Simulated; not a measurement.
The cost of calculations on C3H9B2FO

C3H9B2FO (SMILES CCOBCBF) has 16 atoms, and is taken here as neutral and with spin multiplicity 1. A run at the CCSD(T)/def2-SVP level (143 basis functions) finished in 30 s, on 4 threads of an Arm Neoverse V1. Every run below took under a minute.

Neighbour distances include: C–O 1.43 Å, B–F 1.34 Å, B–O 1.35 Å, C–C 1.51 Å. Single points, run with an electronic-structure code. Each run used 4 threads of an Arm Neoverse V1.

Method   Basis                       Energy (hartree)  Correlation energy (hartree)  Wall time  Notes
MP2      def2-TZVPP (343 functions)  −343.96394        −1.20398                      8.4 s      7 frozen orbitals
CCSD(T)  def2-SVP (143 functions)    −343.41842        −1.05602                      30 s       7 frozen orbitals

No cost ratio is given, since the runs differ in settings.

Another geometry was used too. Neighbour distances include: C–O 1.41 Å, B–F 1.33 Å, B–O 1.32 Å, C–C 1.52 Å. Single point, run with an electronic-structure code. Settings: def2-SVP (143 functions); no search from other starts. r²SCAN-D4 took 1.8 s on 4 threads of an Arm Neoverse V1. Result: energy −344.15117 hartree.

The CCSD(T)/def2-SVP run was launched with:
    dft run input.yaml --threads 4 --pin off --max-ram 7830MiB --events-out events.jsonl --progress --plain --runs-dir runs

Times are wall-clock times, each measured once on a shared host, where other jobs can slow it. The program was a development build of December 2026, and later builds may differ in speed. Unless noted, its times include a search for a lower state from other starts. The results hold for the settings shown, and need not be converged.
